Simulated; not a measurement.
Cu17Al16S31: results and run times by method

The system is a supercell of composition Cu17Al16S31 with a charge of −1 per cell. A run at the HSE06 level (64 atoms, 1×1×1 shifted k mesh) needed 54 s, on one NVIDIA H100 GPU and 2 threads of an AMD EPYC 7R13 (Zen 3).

Cell: 64 atoms, edges of 10.509, 10.509 and 10.460 Å, angles of 90°, 18.05 Å³ per atom. Single point with forces, populations and analysis of states, run with an electronic-structure code. Settings: plane waves to 420 eV with PAW; a 1×1×1 shifted k mesh; no spin polarisation; symmetry off. HSE06 took 54 s on one NVIDIA H100 GPU and 2 threads of an AMD EPYC 7R13 (Zen 3). Result: gap 1.57 eV, largest force 0.561 eV/Å.

The forces show that the atoms are well away from equilibrium.

Starting cell: 64 atoms, edges of 10.509, 10.509 and 10.460 Å, angles of 90°, 18.05 Å³ per atom. Its atoms' positions may differ from those above. Relaxation of the atoms, run with an electronic-structure code. Further output: populations. Settings: plane waves to 420 eV with PAW; a 1×1×1 shifted k mesh; no spin polarisation; symmetry off. PBEsol took 16 s on one NVIDIA H100 GPU and 2 threads of an AMD EPYC 7R13 (Zen 3). Result: gap 0.87 eV.

The HSE06 run was launched with:
    dft run in.yaml --threads 2 --pin off --max-ram 20900MiB --runs-dir r --events-out ev --progress --plain --backend cuda --devices 0, --max-vram 18GiB

Times are wall-clock times, each measured once on a shared host, where other jobs can slow it. Other jobs may have used the GPU too. The program was a development build of December 2026, and later builds may differ in speed. Gaps lie between the cell's highest filled and lowest empty level on the k mesh. Results belong to these settings; their convergence is not shown here.
